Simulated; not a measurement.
# C4H6BNS at 4 levels of theory: results, times and hardware

C4H6BNS (SMILES Bc1cnc(C)s1) has 13 atoms, and is taken here as neutral and with spin multiplicity 1. A run at the CCSD(T)/def2-SVP level (132 basis functions) needed 22 s, on 2 threads of an Intel Xeon Platinum 8488C (Sapphire Rapids). Every run below took under a minute.

Neighbour distances include: C–S 1.74 to 1.75 Å, C–N 1.32 to 1.35 Å, C–C 1.39 to 1.50 Å, B–C 1.52 Å. Single points, run with an electronic-structure code. Hardware for each run: 2 threads of an Intel Xeon Platinum 8488C (Sapphire Rapids).
- PBE0 (def2-SVPD, 195 functions; also forces): 6.6 s; energy −633.11587 hartree, HOMO–LUMO gap 5.22 eV, dipole 1.76 D
- MP2 (def2-TZVPP, 312 functions; 11 frozen orbitals): 11 s; energy −632.82762 hartree, correlation energy −1.11534 hartree
- CCSD(T) (def2-SVP, 132 functions; 11 frozen orbitals): 22 s; energy −632.30792 hartree, correlation energy −0.99669 hartree

No ratio to PBE0/def2-SVPD is drawn for MP2/def2-TZVPP or CCSD(T)/def2-SVP, since the runs differ in settings.

Another geometry was used too. Neighbour distances include: C–S 1.74 to 1.75 Å, C–N 1.29 to 1.34 Å, C–C 1.38 to 1.48 Å, B–C 1.52 Å. Single point, run with an electronic-structure code. Settings: def2-SVP (132 functions); no search from other starts. r²SCAN-D4 took 1.9 s on 2 threads of an Intel Xeon Platinum 8488C (Sapphire Rapids). Result: energy −633.35447 hartree, HOMO–LUMO gap 3.81 eV.

The CCSD(T)/def2-SVP run was launched with `dft run input.yaml --threads 2 --pin off --max-ram 5220MiB --events-out events.jsonl --progress --plain --runs-dir runs`.

Times are wall-clock times, each measured once on a host shared with other jobs, which makes it rough. The program was a development build of December 2026, and later builds may differ in speed. Unless noted, its times include a search for a lower state from other starts. The results hold for the settings shown, and need not be converged.
